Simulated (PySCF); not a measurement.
# The cost of calculations on C4H8FOP

C4H8FOP (SMILES COCP=C(C)F) has 15 atoms, and is taken here as neutral and with spin multiplicity 1. An NMR calculation at the PBE0/pcSseg-1 level (166 basis functions) took 16 s in PySCF, on 1 thread of an Arm Neoverse V2. Every run below took under a minute.

Neighbour distances include: C–P 1.68 to 1.90 Å, C–F 1.36 Å, C–O 1.40 to 1.41 Å, C–C 1.49 Å. NMR calculations, computed with PySCF 2.14.0 (with in-house routines). Settings: density fitting.
- KT3 (aug-cc-pVDZ, 237 functions): 34 s on 1 thread of an Intel Xeon 6975P-C (Granite Rapids); mean C shielding 103.3 ppm, mean H shielding 28.26 ppm, HOMO–LUMO gap 3.54 eV
- PBE0 (pcSseg-1, 166 functions; also field gradients): 16 s on 1 thread of an Arm Neoverse V2; mean C shielding 86.4 ppm, mean H shielding 28.23 ppm, HOMO–LUMO gap 5.45 eV

No ratio is drawn from the two times, since the runs differ in hardware and settings.

Times are wall-clock times, each measured once on a shared host, where other jobs can slow it. The results hold for the settings shown, and need not be converged.
